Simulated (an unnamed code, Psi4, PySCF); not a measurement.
SiF4 at 25 levels of theory: results, times and hardware

SiF4 has 5 atoms, and is taken here as neutral and with spin multiplicity 1. A run at the CCSD(T)/cc-pV(Q+d)Z level (284 basis functions) took 13 s in the unnamed code, on one NVIDIA H100 GPU and 2 threads of an AMD EPYC 7R13 (Zen 3).

Neighbour distances: Si–F 1.58 Å. Single points, run with the unnamed code.

Method          Basis                        Energy (hartree)  Correlation energy (hartree)  HOMO–LUMO gap (eV)  Wall time  Hardware                                            Notes
BLYP            STO-3G (29 functions)        −679.61385        –                             –                   0.58 s     1 thread, AMD EPYC 7R13 (Zen 3)
PBE             STO-3G (29 functions)        −679.22543        –                             8.59                0.58 s     1 thread, AMD EPYC 7R13 (Zen 3)
r²SCAN          STO-3G (29 functions)        −679.66229        –                             –                   1.1 s      1 thread, AMD EPYC 7R13 (Zen 3)
HF              STO-3G (29 functions)        −677.84698        –                             –                   0.25 s     1 thread, AMD EPYC 7R13 (Zen 3)                     unrestricted
B3LYP           STO-3G (29 functions)        −679.74107        –                             –                   0.61 s     1 thread, AMD EPYC 7R13 (Zen 3)
PBE0            STO-3G (29 functions)        −679.34259        –                             12.32               0.61 s     1 thread, AMD EPYC 7R13 (Zen 3)
ωB97M-V         STO-3G (29 functions)        −679.83109        –                             17.39               2.6 s      1 thread, AMD EPYC 7R13 (Zen 3)
B2PLYP          STO-3G (29 functions)        −679.20669        –                             –                   0.88 s     1 thread, AMD EPYC 7R13 (Zen 3)                     9 frozen orbitals
RPA@PBE         STO-3G (29 functions)        −678.01202        −0.23626                      –                   0.75 s     1 thread, AMD EPYC 7R13 (Zen 3)                     9 frozen orbitals
MRCISD+Q(8,8)   STO-3G (29 functions)        −677.95623        –                             –                   4.8 s      1 thread, AMD EPYC 7R13 (Zen 3)                     frozen core
SC-NEVPT2(8,8)  STO-3G (29 functions)        −677.94763        –                             –                   4.0 s      1 thread, AMD EPYC 7R13 (Zen 3)                     frozen core
CCSD(T)         STO-3G (29 functions)        −677.95694        −0.10997                      –                   0.31 s     1 thread, AMD EPYC 7R13 (Zen 3)                     9 frozen orbitals
CCSD(T)         cc-pV(Q+d)Z (284 functions)  −688.44514        −1.24661                      –                   13 s       1 × NVIDIA H100 + 2 threads, AMD EPYC 7R13 (Zen 3)  9 frozen orbitals
BCCD(T)         STO-3G (29 functions)        −677.95706        −0.11008                      –                   0.34 s     1 thread, AMD EPYC 7R13 (Zen 3)                     9 frozen orbitals
CCSDT(Q)        STO-3G (29 functions)        −677.95805        −0.11107                      –                   1.9 s      1 thread, AMD EPYC 7R13 (Zen 3)                     9 frozen orbitals
CCSDTQ          STO-3G (29 functions)        −677.95800        −0.11102                      –                   83 s       1 thread, AMD EPYC 7R13 (Zen 3)                     9 frozen orbitals
full CI         STO-3G (29 functions)        −677.95799        –                             –                   23 s       1 thread, AMD EPYC 7R13 (Zen 3)                     9 frozen orbitals

With matching settings and hardware, SC-NEVPT2(8,8)/STO-3G took about 3.5 times as long as r²SCAN/STO-3G, CCSDTQ/STO-3G about 72 times and full CI/STO-3G about 20 times. No ratio to r²SCAN/STO-3G is drawn for some of the others, because of different hardware or settings or a very short run. CCSDTQ/STO-3G lies 1.06 millihartree below CCSD(T)/STO-3G.

Another geometry was used too. Neighbour distances: Si–F 1.56 Å. Single points, computed with Psi4 1.11. Settings: 6-311+G** (118 functions).

Method   Energy (hartree)  Correlation energy (hartree)  HOMO–LUMO gap (eV)  Hardware                                               Notes
PBE      −688.72140        –                             9.42                1 thread, AMD EPYC 9R45 (Zen 5)
r²SCAN   −689.06494        –                             10.63               1 thread, AMD EPYC 9R45 (Zen 5)                        also forces
HF       −687.07568        –                             20.15               1 thread, Intel Xeon Platinum 8488C (Sapphire Rapids)  also forces
ωB97M-V  −689.14661        –                             15.96               1 thread, AMD EPYC 7R32 (Zen 2)
B2PLYP   −688.87175        –                             –                   1 thread, AMD EPYC 7R32 (Zen 2)                        9 frozen orbitals; density fitting for correlation
MP2      −687.98929        −0.91361                      –                   1 thread, Intel Xeon Platinum 8488C (Sapphire Rapids)  9 frozen orbitals
MP3      −687.97044        −0.89476                      –                   1 thread, Intel Xeon 6975P-C (Granite Rapids)          9 frozen orbitals
CCSD     −687.98689        −0.91121                      –                   1 thread, Intel Xeon Platinum 8488C (Sapphire Rapids)  9 frozen orbitals

MP2 gives 100 % of the correlation energy of CCSD.

Neighbour distances at the start: Si–F 1.60 Å. Geometry optimisations, run with the unnamed code.

Method     Basis                       Energy (hartree)  Wall time  Hardware                                              Notes
LDA        def2-SVP (74 functions)     −685.01990        3.2 s      2 threads, Arm Neoverse V1
r²SCAN-D4  def2-TZVPP (166 functions)  −689.15834        12 s       4 threads, Arm Neoverse V1
PBE0-D4    def2-TZVPP (166 functions)  −688.83950        13 s       4 threads, Intel Xeon Platinum 8259CL (Cascade Lake)
B2PLYP     def2-TZVPP (166 functions)  −689.02450        33 s       4 threads, Arm Neoverse V1                            9 frozen orbitals

No ratio to LDA/def2-SVP is drawn for r²SCAN-D4/def2-TZVPP, PBE0-D4/def2-TZVPP or B2PLYP/def2-TZVPP, since the runs differ in hardware and settings.

Another geometry was used too. Neighbour distances: Si–F 1.59 Å. Single points, run with PySCF 2.14.0 (with in-house routines). Settings: def2-TZVP (161 functions); density fitting. Each run used 1 thread of an Intel Xeon Platinum 8581C (Emerald Rapids).

Method         Energy (hartree)  HOMO–LUMO gap (eV)
PBE-D3(BJ)     −688.81174        9.72
r²SCAN-D3(BJ)  −689.15645        10.89
HF             −687.17448        22.27
HSE06          −688.88847        12.16

The CCSD(T)/cc-pV(Q+d)Z run was launched with:
    dft run in.yaml --threads 2 --pin off --events-out ev --progress --plain --max-ram 49920MiB --backend cuda --devices 0, --max-vram 37GiB

Each time is the wall time of a single run on a host shared with other jobs, which makes it rough. Other jobs may have used the GPU too. The times of the unnamed code are those of a development build of December 2026. Unless noted, its times include a search for a lower state from other starts. Results belong to these settings; their convergence is not shown here.
